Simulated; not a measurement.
# SnSbNHF at 2 levels of theory: results, times and hardware

SnSbNHF (SMILES [F][SbH][N]=[Sn]) has 5 atoms, and is taken here as neutral and with spin multiplicity 1. A run at the r²SCAN-D4/def2-SVP level (85 basis functions) took 2.5 s, on 1 thread of an Intel Xeon Platinum 8259CL (Cascade Lake).

Neighbour distances: Sb–F 2.02 Å, Sb–N 1.98 Å, Sn–N 1.83 Å, Sb–H 1.70 Å. Single points, computed with an electronic-structure code. Each one ran with 1 thread of an Intel Xeon Platinum 8259CL (Cascade Lake).
- r²SCAN-D4 (def2-SVP, 85 functions; no search from other starts; core potential): 2.5 s; energy −609.70991 hartree, HOMO–LUMO gap 3.13 eV
- HF (STO-3G, 65 functions): 2.0 s; energy −12366.95354 hartree

No cost ratio is given, since the runs differ in settings.

The r²SCAN-D4/def2-SVP run was launched with `dft run input.yaml --threads 1 --pin off --max-ram 2610MiB --events-out events.jsonl --progress --plain --runs-dir runs`.

Times are wall-clock times, each measured once on a shared host, where other jobs can slow it. The times of the program are those of a development build of December 2026. Unless noted, its times include a search for a lower state from other starts. The results hold for the settings shown, and need not be converged.
